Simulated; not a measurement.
# The cost of calculations on C2H5FGaI

C2H5FGaI has 10 atoms, and is taken here with a charge of +1 and with spin multiplicity 2. A run at the CCSD(T)/def2-TZVPP level (261 basis functions) finished in 50 s, on one NVIDIA H100 GPU and 2 threads of an AMD EPYC 7R13 (Zen 3).

Neighbour distances include: Ga–I 3.02 Å, C–I 2.24 Å, Ga–C 2.02 Å, C–F 1.35 Å. Single points, computed with an electronic-structure code. Settings: unrestricted; core potential.

| Method | Basis | Energy (hartree) | Correlation energy (hartree) | Wall time | Hardware | Notes |
| --- | --- | --- | --- | --- | --- | --- |
| PBE-D4 | def2-TZVPP (261 functions) | −2400.84236 | – | 37 s | 2 threads, AMD EPYC 7R13 (Zen 3) |  |
| r²SCAN-D4 | def2-TZVPP (261 functions) | −2401.35423 | – | 45 s | 2 threads, AMD EPYC 7R13 (Zen 3) |  |
| B3LYP-D4 | def2-TZVPP (261 functions) | −2401.49196 | – | 53 s | 2 threads, AMD EPYC 7R13 (Zen 3) |  |
| PBE0-D4 | def2-TZVPP (261 functions) | −2400.90358 | – | 40 s | 2 threads, AMD EPYC 7R13 (Zen 3) |  |
| ωB97M-V | def2-TZVPP (261 functions) | −2401.12864 | – | 2.5 min | 2 threads, AMD EPYC 7R13 (Zen 3) |  |
| B2PLYP | def2-TZVPP (261 functions) | −2400.66080 | – | 89 s | 2 threads, AMD EPYC 7R13 (Zen 3) | 16 frozen orbitals |
| MP2 | def2-QZVPP (492 functions) | −2399.50932 | −1.75660 | 25 s | 1 × NVIDIA H100 + 2 threads, AMD EPYC 7R13 (Zen 3) | 16 frozen orbitals |
| CCSD(T) | def2-TZVPP (261 functions) | −2399.03805 | −1.33591 | 50 s | 1 × NVIDIA H100 + 2 threads, AMD EPYC 7R13 (Zen 3) | 16 frozen orbitals |

No ratio to PBE-D4/def2-TZVPP is drawn for the higher levels, because of different hardware or settings or searches for a lower state.

The CCSD(T)/def2-TZVPP run was launched with `dft run in.yaml --threads 2 --pin off --events-out ev --progress --plain --max-ram 22528MiB --backend cuda --devices 0, --max-vram 18GiB`.

Each time is the wall time of a single run on a shared host, where other jobs can slow it. Other jobs may have used the GPU too. The times of the program are those of a development build of December 2026. Unless noted, its times include a search for a lower state from other starts. Results belong to these settings; their convergence is not shown here.
